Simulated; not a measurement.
CuHO2 at 9 levels of theory: results, times and hardware

CuHO2 has 4 atoms, and is taken here as neutral and with spin multiplicity 3, which need not be its ground state. A run at the CCSD(T)/def2-SVP level (64 basis functions) took 92 s, on 1 thread of an AMD EPYC 7R13 (Zen 3). Every run below took under five minutes.

Neighbour distances: Cu–O 1.71 Å, Cu–H 1.43 Å. Single points, computed with an electronic-structure code. Settings: def2-SVP (64 functions). Hardware for each run: 1 thread of an AMD EPYC 7R13 (Zen 3).

Method   Energy (hartree)  Correlation energy (hartree)  Wall time  Notes
PBE      −1790.62587       –                             14 s       unrestricted
r²SCAN   −1790.93518       –                             76 s       unrestricted
HF       −1788.68662       –                             24 s       unrestricted
B3LYP    −1791.03785       –                             28 s       unrestricted
PBE0     −1790.57961       –                             20 s       unrestricted
ωB97M-V  −1790.83638       –                             60 s       unrestricted
B2PLYP   −1790.51567       –                             41 s       11 frozen orbitals; unrestricted
RPA@PBE  −1789.57495       −1.13174                      18 s       11 frozen orbitals; unrestricted
CCSD(T)  −1789.32501       −0.68399                      92 s       11 frozen orbitals; restricted open-shell

No ratio to PBE is drawn for the higher levels, because of different settings or searches for a lower state. ⟨S²⟩ of the unrestricted determinant reaches 2.70, against 2.00 for a pure spin state. The T1 diagnostic reaches 0.070, so coupled cluster is less dependable here than usual.

The CCSD(T) run was launched with:
    dft run in.yaml --threads 1 --pin off --events-out ev --progress --plain --max-ram 4096MiB --backend cpu

Each time is the wall time of a single run on a host shared with other jobs, which makes it rough. The program was a development build of December 2026, and later builds may differ in speed. Unless noted, its times include a search for a lower state from other starts. Results belong to these settings; their convergence is not shown here.
